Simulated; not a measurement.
CH5FN2S at 11 levels of theory: results, times and hardware

CH5FN2S (SMILES NC(N)(F)S) has 10 atoms, and is taken here as neutral and with spin multiplicity 1. A run at the CCSD(T)/def2-TZVPP level (236 basis functions) finished in 43 s, on 4 threads of an Intel Xeon 6975P-C (Granite Rapids). Every run below took under a minute.

Neighbour distances include: C–S 1.82 Å, C–F 1.43 Å, C–N 1.41 Å, S–H 1.34 Å. Single points, computed with an electronic-structure code. Hardware for each run: 4 threads of an Intel Xeon 6975P-C (Granite Rapids).

Method      Basis                         Energy (hartree)  Correlation energy (hartree)  HOMO–LUMO gap (eV)  Dipole (D)  Wall time  Notes
LDA         def2-TZVPP (236 functions)    −645.52245        –                             5.15                –           0.65 s
BLYP-D4     def2-TZVPP (236 functions)    −648.73052        –                             5.18                –           1.0 s
B97M-V      def2-TZVPP (236 functions)    −648.62308        –                             5.94                –           3.4 s
r²SCAN-D4   def2-TZVPP (236 functions)    −648.63121        –                             5.82                2.08        2.1 s      also forces
HSE06-D4    def2-TZVPP (236 functions)    −648.36156        –                             6.82                –           2.2 s
PBE0-D4     def2-TZVPP (236 functions)    −648.38123        –                             7.61                –           1.9 s
r²SCANh-D4  def2-TZVPP (236 functions)    −648.61552        –                             6.69                –           3.1 s
B2PLYP      def2-TZVPP (236 functions)    −648.47742        –                             –                   –           3.5 s      9 frozen orbitals
MP2         x2c-TZVPPall (236 functions)  −649.02868        −1.02292                      –                   –           4.5 s      9 frozen orbitals; also forces
RPA@PBE     def2-TZVPP (236 functions)    −648.31789        −1.61299                      –                   –           2.6 s      9 frozen orbitals
CCSD(T)     def2-TZVPP (236 functions)    −647.86255        −1.09745                      –                   –           43 s       9 frozen orbitals

On like hardware and at like settings, B2PLYP/def2-TZVPP took about 3.5 times as long as BLYP-D4/def2-TZVPP, RPA@PBE/def2-TZVPP about 2.6 times and CCSD(T)/def2-TZVPP about 43 times. No ratio to BLYP-D4/def2-TZVPP is drawn for r²SCAN-D4/def2-TZVPP or MP2/x2c-TZVPPall, since the runs differ in settings.

The CCSD(T)/def2-TZVPP run was launched with:
    dft run in.yaml --threads 4 --pin off --events-out ev --progress --plain --max-ram 10444MiB

Each time is the wall time of a single run on a shared host, where other jobs can slow it. The program was a development build of December 2026, and later builds may differ in speed. Unless noted, its times include a search for a lower state from other starts. The results hold for the settings shown, and need not be converged.
